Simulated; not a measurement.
# Timings for Mo32HS64: PBE, HSE06 and more

The system is a supercell of composition Mo32HS64 with a charge of −1 per cell. A run at the HSE06 level (97 atoms, 1×1×1 shifted k mesh) took 46 s, on one NVIDIA H100 GPU and 4 threads of an AMD EPYC 7R13 (Zen 3), building on an earlier run. Every run below took under a minute.

Cell: 97 atoms, edges of 12.489, 12.489 and 12.083 Å, angles of 90°, 90° and 120°, 16.83 Å³ per atom. Single points with forces, computed with an electronic-structure code. Settings: no spin polarisation. Hardware for each run: one NVIDIA H100 GPU and 4 threads of an AMD EPYC 7R13 (Zen 3).

| Method | Basis | k mesh | Gap (eV) | Largest force (eV/Å) | Wall time | Notes |
| --- | --- | --- | --- | --- | --- | --- |
| PBE | PAW (an earlier set), 420 eV | 2×2×2 shifted | 0.39 | 0.070 | 30 s | started from an earlier run; also populations and analysis of states |
| r²SCAN | PAW (an earlier set), 500 eV | 1×1×1 shifted | 0.48 | 0.278 | 7.7 s |  |
| HSE06 | PAW (an earlier set), 420 eV | 1×1×1 shifted | 0.80 | 0.583 | 46 s | started from an earlier run; also populations and analysis of states |

No ratio to PBE is drawn for r²SCAN or HSE06, since the runs differ in settings.

Each time is the wall time of a single run on a host shared with other jobs, which makes it rough. Other jobs may have used the GPU too. The program was a development build of December 2026, and later builds may differ in speed. Gaps lie between the cell's highest filled and lowest empty level on the k mesh. Results belong to these settings; their convergence is not shown here.
